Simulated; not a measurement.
# What PBE0 and CCSD(T) cost for C2BeFK

C2BeFK (SMILES [F][Be][C]1=[C+][K-]1) has 5 atoms, and is taken here as neutral and with spin multiplicity 1. A run at the CCSD(T)/def2-TZVPP level (145 basis functions) took 81 s, on 1 thread of an Intel Xeon at 2.5 GHz (Skylake/Cascade Lake).

Neighbour distances: K–C 2.51 to 3.11 Å, Be–F 1.39 Å, C–C 1.25 Å, Be–C 1.61 Å. Single points, computed with an electronic-structure code. Each one ran with 1 thread of an Intel Xeon at 2.5 GHz (Skylake/Cascade Lake).

| Method | Basis | Energy (hartree) | Correlation energy (hartree) | HOMO–LUMO gap (eV) | Dipole (D) | Wall time | Notes |
| --- | --- | --- | --- | --- | --- | --- | --- |
| PBE0 | def2-TZVPD (172 functions) | −790.44521 | – | 4.87 | 10.18 | 16 s | also forces |
| CCSD(T) | def2-TZVPP (145 functions) | −789.90919 | −0.82384 | – | – | 81 s | 8 frozen orbitals |

No cost ratio is given, since the runs differ in settings.

The CCSD(T)/def2-TZVPP run was launched with `dft run input.yaml --threads 1 --pin off --max-ram 2610MiB --events-out events.jsonl --progress --plain --runs-dir runs`.

Times are wall-clock times, each measured once on a host shared with other jobs, which makes it rough. The times of the program are those of a development build of December 2026. Unless noted, its times include a search for a lower state from other starts. Results belong to these settings; their convergence is not shown here.
